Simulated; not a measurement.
# How long does PBE0 take for BSi2H3S?

BSi2H3S (SMILES B=[Si]1[SiH2]S1) has 7 atoms, and is taken here as neutral and with spin multiplicity 1. A geometry optimisation at the PBE0-D4/def2-TZVP level (160 basis functions) took 79 s, on 2 threads of an AMD EPYC 7B13 (Zen 3). Every run below took under five minutes.

Neighbour distances at the start include: Si–S 2.14 to 2.36 Å, Si–Si 2.28 Å, B–Si 1.82 Å, Si–H 1.46 Å. Geometry optimisations, computed with an electronic-structure code.
- B3LYP-D4 (6-31G*, 78 functions; no search from other starts): 53 s on 1 thread of an Arm Neoverse V2; energy −1003.82502 hartree, dipole 1.32 D
- PBE0-D4 (def2-TZVP, 160 functions): 79 s on 2 threads of an AMD EPYC 7B13 (Zen 3); energy −1003.44052 hartree, dipole 0.92 D

No cost ratio is given, since the runs differ in hardware and settings.

The PBE0-D4/def2-TZVP run was launched with `dft run in.yaml --threads 2 --pin off --events-out ev --progress --plain --max-ram 4352MiB`.

Times are wall-clock times, each measured once on a host shared with other jobs, which makes it rough. The times of the program are those of a development build of December 2026. Unless noted, its times include a search for a lower state from other starts. Results belong to these settings; their convergence is not shown here.
